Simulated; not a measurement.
Si2HBrCl: results and run times by method

Si2HBrCl has 5 atoms, and is taken here with a charge of +1 and with spin multiplicity 1. A run at the CCSD(T)/def2-TZVP level (165 basis functions) finished in 30 s, on 2 threads of an Intel Xeon Platinum 8375C (Ice Lake). Every run below took under a minute.

Neighbour distances: Si–Br 2.18 Å, Si–Cl 2.25 to 2.35 Å, Si–Si 2.39 Å, Si–H 1.48 Å. Single points, computed with an electronic-structure code. Hardware for each run: 2 threads of an Intel Xeon Platinum 8375C (Ice Lake).

Method   Basis                       Energy (hartree)  Correlation energy (hartree)  HOMO–LUMO gap (eV)  Wall time  Notes
PBE0     def2-TZVPD (198 functions)  −3613.03309       –                             3.60                7.2 s      also forces
CCSD(T)  def2-TZVP (165 functions)   −3610.87920       −0.71772                      –                   30 s       24 frozen orbitals

No cost ratio is given, since the runs differ in settings.

The CCSD(T)/def2-TZVP run was launched with:
    dft run input.yaml --threads 2 --pin off --max-ram 4350MiB --events-out events.jsonl --progress --plain --runs-dir runs

Each time is the wall time of a single run on a shared host, where other jobs can slow it. The times of the program are those of a development build of December 2026. Unless noted, its times include a search for a lower state from other starts. Results belong to these settings; their convergence is not shown here.
